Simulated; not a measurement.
# CH5AlFN: results and run times by method

CH5AlFN (SMILES C=[NH+][AlH2-][F]) has 9 atoms, and is taken here as neutral and with spin multiplicity 1. A run at the r²SCAN-D4/def2-SVP level (85 basis functions) needed 2.8 s, on 2 threads of an AMD EPYC (Zen 3). Every run below took under ten seconds.

Neighbour distances include: Al–F 1.66 Å, Al–N 2.04 Å, C–N 1.25 Å, Al–H 1.54 to 1.55 Å. Single points, computed with an electronic-structure code. Each one ran with 2 threads of an AMD EPYC (Zen 3).
- r²SCAN-D4 (def2-SVP, 85 functions; no search from other starts): 2.8 s; energy −437.84102 hartree
- HF (STO-3G, 29 functions): 0.39 s; energy −431.10334 hartree

No cost ratio is given, since the runs differ in settings.

The r²SCAN-D4/def2-SVP run was launched with `dft run input.yaml --threads 2 --pin off --max-ram 4350MiB --events-out events.jsonl --progress --plain --runs-dir runs`.

Each time is the wall time of a single run on a shared host, where other jobs can slow it. The times of the program are those of a development build of December 2026. Unless noted, its times include a search for a lower state from other starts. The results hold for the settings shown, and need not be converged.
